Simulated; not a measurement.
# What PBE and B3LYP cost for AlBSiH5

AlBSiH5 (SMILES [BH2][AlH][SiH2]) has 8 atoms, and is taken here as neutral and with spin multiplicity 2. A run at the B3LYP-D4/def2-TZVPP level (185 basis functions) finished in 5.0 s, on 2 threads of an Arm Neoverse V2. Every run below took under a minute.

Neighbour distances include: Al–Si 2.38 Å, Al–B 2.12 Å, Si–H 1.49 Å, Al–H 1.59 Å. Single points, run with an electronic-structure code. Settings: def2-TZVPP (185 functions); unrestricted. Each run used 2 threads of an Arm Neoverse V2.

| Method | Energy (hartree) | Wall time |
| --- | --- | --- |
| PBE-D4 | −559.35863 | 3.6 s |
| r²SCAN-D4 | −559.62160 | 11 s |
| B3LYP-D4 | −559.76052 | 5.0 s |
| PBE0-D4 | −559.42203 | 5.5 s |
| ωB97M-V | −559.62223 | 14 s |

No ratio to PBE-D4 is drawn for the higher levels, because of searches for a lower state.

The B3LYP-D4 run was launched with `dft run in.yaml --threads 2 --pin off --events-out ev --progress --plain --max-ram 4352MiB`.

Times are wall-clock times, each measured once on a host shared with other jobs, which makes it rough. The times of the program are those of a development build of December 2026. Unless noted, its times include a search for a lower state from other starts. Results belong to these settings; their convergence is not shown here.
